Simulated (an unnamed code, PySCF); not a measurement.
C4H8F2: results and run times by method

C4H8F2 (SMILES CCC(C)(F)F) has 14 atoms, and is taken here as neutral and with spin multiplicity 1.

Neighbour distances: C–F 1.37 Å, C–C 1.51 to 1.52 Å, C–H 1.10 Å. NMR calculations, computed with PySCF 2.14.0 (with in-house routines). Settings: pcSseg-1 (142 functions); density fitting. Each run used 1 thread of an Arm Neoverse V2.

Method    Mean C shielding (ppm)  Mean H shielding (ppm)  HOMO–LUMO gap (eV)  Wall time
B97-D     130.2                   30.03                   8.37                15 s
KT2       135.3                   29.84                   8.23                15 s
B3LYP     130.3                   30.01                   10.09               9.1 s
PBE0      136.7                   29.91                   10.67               9.1 s
mPW1PW91  135.7                   29.96                   10.73               9.1 s

At the same numerical settings on the same kind of machine, PBE0 took about 0.61 times as long as B97-D. A ratio under one can come from fewer iterations or a quieter host.

Another geometry was used too. Neighbour distances: C–F 1.38 Å, C–C 1.52 to 1.53 Å, C–H 1.11 Å. Single points, computed with the unnamed code. Hardware for each run: 2 threads of an Intel Xeon at 2.7 GHz.

Method   Basis                       Energy (hartree)  Correlation energy (hartree)  Notes
MP2      def2-TZVPP (298 functions)  −356.36251        −1.19187                      6 frozen orbitals
CCSD(T)  def2-SVP (124 functions)    −355.77029        −1.01919                      6 frozen orbitals

Another geometry was used too. Neighbour distances: C–F 1.37 Å, C–C 1.52 to 1.53 Å, C–H 1.09 Å. Single point, computed with the unnamed code. Settings: def2-SVP (124 functions); no search from other starts. r²SCAN-D4 result: energy −356.49361 hartree.

The CCSD(T)/def2-SVP run was launched with:
    dft run input.yaml --threads 2 --pin off --max-ram 4350MiB --events-out events.jsonl --progress --plain --runs-dir runs

Times are wall-clock times, each measured once on a shared host, where other jobs can slow it. The unnamed code was a development build of December 2026. Results belong to these settings; their convergence is not shown here.
